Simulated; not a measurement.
# What HF and r²SCAN cost for CH3FOS2

CH3FOS2 (SMILES COSSF) has 8 atoms, and is taken here as neutral and with spin multiplicity 1. A run at the r²SCAN-D4/def2-SVP level (93 basis functions) needed 2.8 s, on 1 thread of an Arm Neoverse V2.

Neighbour distances include: S–S 1.96 Å, S–F 1.69 Å, S–O 1.66 Å, C–O 1.41 Å. Single points, computed with an electronic-structure code. Hardware for each run: 1 thread of an Arm Neoverse V2.
- r²SCAN-D4 (def2-SVP, 93 functions; no search from other starts): 2.8 s; energy −1010.73100 hartree
- HF (STO-3G, 36 functions): 0.20 s; energy −997.31518 hartree

No cost ratio is given, since the runs differ in settings.

The r²SCAN-D4/def2-SVP run was launched with `dft run input.yaml --threads 1 --pin off --max-ram 2610MiB --events-out events.jsonl --progress --plain --runs-dir runs`.

Times are wall-clock times, each measured once on a host shared with other jobs, which makes it rough. The program was a development build of December 2026, and later builds may differ in speed. Unless noted, its times include a search for a lower state from other starts. The results hold for the settings shown, and need not be converged.
